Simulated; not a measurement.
What PBEsol and HSE06 cost for Pb16Te15Se

The system is a periodic cell of composition Pb16Te15Se. A run at the HSE06 level (64 atoms, 1×1×1 k mesh) finished in 77 s, on one NVIDIA GB300 GPU and 8 threads of an Arm Neoverse V2. Every run below took under five minutes.

Cell: 64 atoms, edges of 12.849 Å, angles of 90°, 33.15 Å³ per atom. Single point with forces, populations and analysis of states, computed with an electronic-structure code. Settings: plane waves to 420 eV with PAW; a 1×1×1 k mesh; no spin polarisation. HSE06 took 77 s on one NVIDIA GB300 GPU and 8 threads of an Arm Neoverse V2. Result: gap 1.01 eV, largest force 0.147 eV/Å.

Starting cell: 64 atoms, edges of 12.839 Å, angles of 90°, 33.07 Å³ per atom. Relaxation of the atoms and part of the cell, run with an electronic-structure code. Further output: populations. Settings: plane waves to 420 eV with PAW; a 1×1×1 shifted k mesh; no spin polarisation; symmetry off. PBEsol took 11 s on one NVIDIA GB300 GPU and 8 threads of an Arm Neoverse V2. Result: relaxed volume 33.15 Å³/atom, gap 1.18 eV.

The HSE06 run was launched with:
    dft run in.yaml --threads 8 --pin off --max-ram 118750MiB --runs-dir r --events-out ev --progress --plain --backend cuda --devices 0,

Times are wall-clock times, each measured once on a shared host, where other jobs can slow it. Other jobs may have used the GPU too. The program was a development build of December 2026, and later builds may differ in speed. Gaps are read on the k mesh, which can miss the band edges. Results belong to these settings; their convergence is not shown here.
